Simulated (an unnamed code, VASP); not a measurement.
# VRu2Ge: results and run times by method

The system is a crystal of composition VRu2Ge. A relaxation of cell and atoms at the r²SCAN level (4 atoms, 14×14×14 k mesh) finished in 6.4 min in the unnamed code, on 1 thread of an Arm Neoverse V1.

Starting cell: 4 atoms, space group Fm-3m, edges of 4.261 Å, angles of 60°, 13.68 Å³ per atom. Relaxation of cell and atoms, computed with the unnamed code. Further output: populations. Settings: plane waves to 500 eV with PAW; a 14×14×14 k mesh; spin-polarised. r²SCAN took 6.4 min on 1 thread of an Arm Neoverse V1. Result: relaxed volume 13.38 Å³/atom, no gap, net moment 1.00 μB.

The cell is the same as at the start above. Single point with populations, run with VASP 6.6.1. Settings: plane waves to 500 eV with PAW (Ge_d, Ru_pv, V_sv); a 6×6×6 k mesh; spin-polarised; PBE. Result: no gap, pressure −1.1 GPa.

The r²SCAN run was launched with `dft run input.yaml --threads 1 --pin off --max-ram 2560MiB --backend cpu --events-out ev --progress --plain --runs-dir out`.

Each time is the wall time of a single run on a host shared with other jobs, which makes it rough. The times of the unnamed code are those of a development build of December 2026. With spin, its times can include a search for a lower state. Some runs may not have reached the lowest state. The results hold for the settings shown, and need not be converged.
